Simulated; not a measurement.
# C4H7BN2 at 3 levels of theory: results, times and hardware

C4H7BN2 (SMILES NB1C=CC(N)=C1) has 14 atoms, and is taken here as neutral and with spin multiplicity 1. A run at the CCSD(T)/def2-SVP level (133 basis functions) took 12 s, on 2 threads of an Intel Xeon 6975P-C (Granite Rapids). Every run below took under a minute.

Neighbour distances include: C–N 1.37 Å, C–C 1.34 to 1.51 Å, B–N 1.40 Å, B–C 1.55 to 1.61 Å. Single points, run with an electronic-structure code. Each one ran with 2 threads of an Intel Xeon 6975P-C (Granite Rapids).
- MP2 (def2-TZVPP, 315 functions; 7 frozen orbitals): 8.4 s; energy −290.40536 hartree, correlation energy −1.14301 hartree
- CCSD(T) (def2-SVP, 133 functions; 7 frozen orbitals): 12 s; energy −289.96169 hartree, correlation energy −1.02402 hartree

No cost ratio is given, since the runs differ in settings.

Another geometry was used too. Neighbour distances include: C–N 1.37 Å, C–C 1.33 to 1.48 Å, B–N 1.38 Å, B–C 1.55 to 1.59 Å. Single point, computed with an electronic-structure code. Settings: def2-SVP (133 functions); no search from other starts. r²SCAN-D4 took 1.5 s on 2 threads of an Intel Xeon 6975P-C (Granite Rapids). Result: energy −290.62778 hartree, HOMO–LUMO gap 2.48 eV.

The CCSD(T)/def2-SVP run was launched with `dft run input.yaml --threads 2 --pin off --max-ram 5220MiB --events-out events.jsonl --progress --plain --runs-dir runs`.

Times are wall-clock times, each measured once on a host shared with other jobs, which makes it rough. The program was a development build of December 2026, and later builds may differ in speed. Unless noted, its times include a search for a lower state from other starts. The results hold for the settings shown, and need not be converged.
